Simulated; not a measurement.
# BSiNH at 13 levels of theory: results, times and hardware

BSiNH has 4 atoms, and is taken here as neutral and with spin multiplicity 2. A run at the CCSD(T)/def2-QZVPP level (214 basis functions) needed 46 s, on 4 threads of an Intel Xeon Platinum 8488C (Sapphire Rapids). Every run below took under a minute.

Neighbour distances: Si–N 1.78 Å, B–Si 2.06 Å, B–N 1.34 Å, B–H 1.18 Å. Single points, run with an electronic-structure code.

| Method | Basis | Energy (hartree) | Correlation energy (hartree) | Dipole (D) | Wall time | Hardware | Notes |
| --- | --- | --- | --- | --- | --- | --- | --- |
| PBE | cc-pVDZ (51 functions) | −369.39407 | – | – | 2.4 s | 1 thread, Arm Neoverse V2 | unrestricted |
| r²SCAN | cc-pVDZ (51 functions) | −369.56976 | – | 1.28 | 3.3 s | 1 thread, Arm Neoverse V2 | unrestricted; also forces |
| HF | cc-pVDZ (51 functions) | −368.60206 | – | – | 0.81 s | 1 thread, Arm Neoverse V2 | unrestricted |
| B3LYP | cc-pVDZ (51 functions) | −369.66523 | – | – | 1.6 s | 1 thread, Arm Neoverse V2 | unrestricted |
| r²SCAN0 | cc-pVDZ (51 functions) | −369.55361 | – | – | 3.5 s | 1 thread, Arm Neoverse V2 | unrestricted |
| ωB97M-V | cc-pVDZ (51 functions) | −369.60139 | – | 1.43 | 8.0 s | 1 thread, Arm Neoverse V2 | unrestricted; also forces |
| PBE-QIDH | cc-pVDZ (51 functions) | −369.29348 | – | – | 2.6 s | 1 thread, Arm Neoverse V2 | 7 frozen orbitals; unrestricted |
| MP2 | cc-pVDZ (51 functions) | −368.91547 | −0.31341 | – | 0.33 s | 1 thread, Arm Neoverse V2 | 7 frozen orbitals; unrestricted; no search from other starts |
| RPA@PBE | cc-pVDZ (51 functions) | −369.09641 | −0.51900 | – | 3.5 s | 1 thread, Arm Neoverse V2 | 7 frozen orbitals; unrestricted |
| MRCISD+Q(9,9) | cc-pVDZ (51 functions) | −368.95118 | – | – | 11 s | 1 thread, Arm Neoverse V2 | frozen core; restricted open-shell |
| CCSD | cc-pVDZ (51 functions) | −368.93738 | −0.33532 | – | 4.1 s | 1 thread, Arm Neoverse V2 | 7 frozen orbitals; unrestricted |
| CCSD(T) | cc-pVDZ (51 functions) | −368.95349 | −0.35144 | – | 8.5 s | 1 thread, Arm Neoverse V2 | 7 frozen orbitals; unrestricted; also forces |
| CCSD(T) | def2-TZVPP (118 functions) | −369.05725 | −0.41996 | – | 12 s | 1 × NVIDIA H100 + 2 threads, AMD EPYC 7R13 (Zen 3) | 7 frozen orbitals; unrestricted |
| CCSD(T) | def2-QZVPP (214 functions) | −369.09173 | −0.44233 | – | 46 s | 4 threads, Intel Xeon Platinum 8488C (Sapphire Rapids) | 7 frozen orbitals; unrestricted |
| CCSDT(Q) | cc-pVDZ (51 functions) | −368.95595 | −0.35389 | – | 52 s | 1 thread, Arm Neoverse V2 | 7 frozen orbitals; unrestricted |

No ratio to PBE/cc-pVDZ is drawn for the higher levels, because of different hardware or settings or searches for a lower state. CCSDT(Q)/cc-pVDZ lies 2.46 millihartree below CCSD(T)/cc-pVDZ.

The CCSD(T)/def2-QZVPP run was launched with `dft run in.yaml --threads 4 --pin off --events-out ev --progress --plain --max-ram 9574MiB`.

Times are wall-clock times, each measured once on a shared host, where other jobs can slow it. Other jobs may have used the GPU too. The program was a development build of December 2026, and later builds may differ in speed. Unless noted, its times include a search for a lower state from other starts. The results hold for the settings shown, and need not be converged.
